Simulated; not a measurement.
# GaSiP at 14 levels of theory: results, times and hardware

GaSiP has 3 atoms, and is taken here as neutral and with spin multiplicity 3, which need not be its ground state. A run at the full CI/STO-3G level (36 basis functions) finished in 40 s, on 1 thread of an Arm Neoverse V1.

Neighbour distances: Si–P 2.11 Å. No bond of normal length joins Ga and SiP, which come within 3.07 Å. The geometry need not be a minimum. Single points, run with an electronic-structure code. Each run used 1 thread of an Arm Neoverse V1.

| Method | Basis | Energy (hartree) | Correlation energy (hartree) | Wall time | Notes |
| --- | --- | --- | --- | --- | --- |
| PBE | cc-pVDZ (63 functions) | −2554.97659 | – | 19 s | unrestricted |
| revPBE | cc-pVDZ (63 functions) | −2555.31254 | – | 19 s | unrestricted |
| r²SCAN | cc-pVDZ (63 functions) | −2555.49413 | – | 47 s | unrestricted |
| HF | cc-pVDZ (63 functions) | −2552.80465 | – | 15 s | unrestricted |
| B3LYP | cc-pVDZ (63 functions) | −2555.65236 | – | 18 s | unrestricted |
| PBE0 | cc-pVDZ (63 functions) | −2555.05903 | – | 18 s | unrestricted |
| ωB97M-V | cc-pVDZ (63 functions) | −2555.41788 | – | 72 s | unrestricted |
| B2PLYP | cc-pVDZ (63 functions) | −2554.89032 | – | 33 s | 24 frozen orbitals; unrestricted |
| MP2 | def2-SVP (68 functions) | −2552.70908 | −0.32854 | 30 s | 19 frozen orbitals; unrestricted |
| RPA@PBE | cc-pVDZ (63 functions) | −2553.17165 | −0.40981 | 25 s | 24 frozen orbitals; unrestricted |
| SC-NEVPT2(4,4) | cc-pVDZ (63 functions) | −2553.01165 | – | 32 s | frozen core; restricted open-shell |
| CCSD(T) | cc-pVDZ (63 functions) | −2553.06100 | −0.26144 | 1.8 min | 24 frozen orbitals; unrestricted |
| CCSDT(Q) | cc-pVDZ (63 functions) | −2553.06874 | −0.26918 | 3.7 min | 24 frozen orbitals; unrestricted |
| full CI | STO-3G (36 functions) | −2523.44641 | – | 40 s | 24 frozen orbitals; restricted open-shell |

No ratio to PBE/cc-pVDZ is drawn for the higher levels, because of different settings or searches for a lower state. Some correlated runs don't start from the lowest Hartree–Fock determinant. ⟨S²⟩ of the unrestricted determinant reaches 2.46, against 2.00 for a pure spin state. CCSDT(Q)/cc-pVDZ lies 7.74 millihartree below CCSD(T)/cc-pVDZ. The T1 diagnostic reaches 0.076, so coupled cluster is less dependable here than usual.

The full CI/STO-3G run was launched with `dft run in.yaml --threads 1 --pin off --events-out ev --progress --plain --max-ram 2393MiB`.

Each time is the wall time of a single run on a shared host, where other jobs can slow it. The program was a development build of December 2026, and later builds may differ in speed. Unless noted, its times include a search for a lower state from other starts. Results belong to these settings; their convergence is not shown here.
